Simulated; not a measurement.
# What PBE and r²SCAN cost for TiTa

The system is a periodic cell of composition TiTa. A run at the r²SCAN level (4 atoms, 14×14×14 k mesh) needed 4.3 min, on 1 thread of an Intel Xeon 6975P-C (Granite Rapids). Every run below took under five minutes.

Cell: 4 atoms, edges of 4.646 Å, angles of 119.9°, 119.9° and 90.1°, 17.75 Å³ per atom. Single points with forces, stress, bands on a path, DOS, Bader charges, populations and fields on a grid, computed with an electronic-structure code. Settings: a 14×14×14 k mesh; spin-polarised. Each run used 1 thread of an Intel Xeon 6975P-C (Granite Rapids).

| Method | Basis | Gap (eV) | Pressure (GPa) | Net moment (μB) | Wall time | Notes |
| --- | --- | --- | --- | --- | --- | --- |
| PBE | PAW, 420 eV | none | 0.0 | 1.11 | 96 s | started from an earlier run |
| r²SCAN | PAW, 500 eV | none | −0.3 | 1.71 | 4.3 min |  |

No ratio is drawn from the two times, since the runs differ in settings.

The r²SCAN run was launched with `dft run input.yaml --threads 1 --pin off --max-ram 2560MiB --backend cpu --events-out ev --progress --plain --runs-dir out`.

Each time is the wall time of a single run on a shared host, where other jobs can slow it. The times of the program are those of a development build of December 2026. With spin, its times can include a search for a lower state. Some runs may not have reached the lowest state. Results belong to these settings; their convergence is not shown here.
